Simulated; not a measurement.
# How long does CCSD(T) take for C3H4BFN2?

C3H4BFN2 (SMILES Bc1c[nH]nc1F) has 11 atoms, and is taken here as neutral and with spin multiplicity 1. A run at the CCSD(T)/def2-SVP level (118 basis functions) took 18 s, on 2 threads of an Intel Xeon Platinum 8259CL (Cascade Lake). Every run below took under a minute.

Neighbour distances include: C–F 1.31 Å, N–N 1.34 Å, C–N 1.31 to 1.34 Å, C–C 1.40 to 1.43 Å. Single points, run with an electronic-structure code. Each run used 2 threads of an Intel Xeon Platinum 8259CL (Cascade Lake).
- MP2 (def2-TZVPP, 273 functions; 7 frozen orbitals): 9.3 s; energy −350.25988 hartree, correlation energy −1.20865 hartree
- CCSD(T) (def2-SVP, 118 functions; 7 frozen orbitals): 18 s; energy −349.68673 hartree, correlation energy −1.04180 hartree

No cost ratio is given, since the runs differ in settings.

Another geometry was used too. Neighbour distances include: C–F 1.32 Å, N–N 1.34 Å, C–N 1.31 to 1.34 Å, C–C 1.39 to 1.42 Å. Single point, computed with an electronic-structure code. Settings: def2-SVP (118 functions); no search from other starts. r²SCAN-D4 took 2.3 s on 2 threads of an Intel Xeon Platinum 8259CL (Cascade Lake). Result: energy −350.43521 hartree, HOMO–LUMO gap 4.44 eV.

The CCSD(T)/def2-SVP run was launched with `dft run input.yaml --threads 2 --pin off --max-ram 5220MiB --events-out events.jsonl --progress --plain --runs-dir runs`.

Times are wall-clock times, each measured once on a shared host, where other jobs can slow it. The program was a development build of December 2026, and later builds may differ in speed. Unless noted, its times include a search for a lower state from other starts. The results hold for the settings shown, and need not be converged.
